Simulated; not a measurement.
# CH9GeSSi at 2 levels of theory: results, times and hardware

CH9GeSSi (SMILES C[SiH2][GeH2][SH2+]) has 13 atoms, and is taken here with a charge of +1 and with spin multiplicity 1. A run at the r²SCAN-D4/def2-SVP level (127 basis functions) needed 2.5 s, on 2 threads of an Intel Xeon Platinum 8259CL (Cascade Lake). Every run below took under ten seconds.

Neighbour distances include: Ge–S 2.49 Å, Ge–Si 2.50 Å, Si–C 1.89 Å, Ge–H 1.54 Å. Single points, computed with an electronic-structure code. Each run used 2 threads of an Intel Xeon Platinum 8259CL (Cascade Lake).

| Method | Basis | Energy (hartree) | HOMO–LUMO gap (eV) | Wall time | Notes |
| --- | --- | --- | --- | --- | --- |
| r²SCAN-D4 | def2-SVP (127 functions) | −2807.35897 | 5.47 | 2.5 s | no search from other starts |
| HF | STO-3G (50 functions) | −2773.05712 | – | 0.44 s |  |

No cost ratio is given, since the runs differ in settings.

The r²SCAN-D4/def2-SVP run was launched with `dft run input.yaml --threads 2 --pin off --max-ram 4350MiB --events-out events.jsonl --progress --plain --runs-dir runs`.

Each time is the wall time of a single run on a host shared with other jobs, which makes it rough. The program was a development build of December 2026, and later builds may differ in speed. Unless noted, its times include a search for a lower state from other starts. The results hold for the settings shown, and need not be converged.
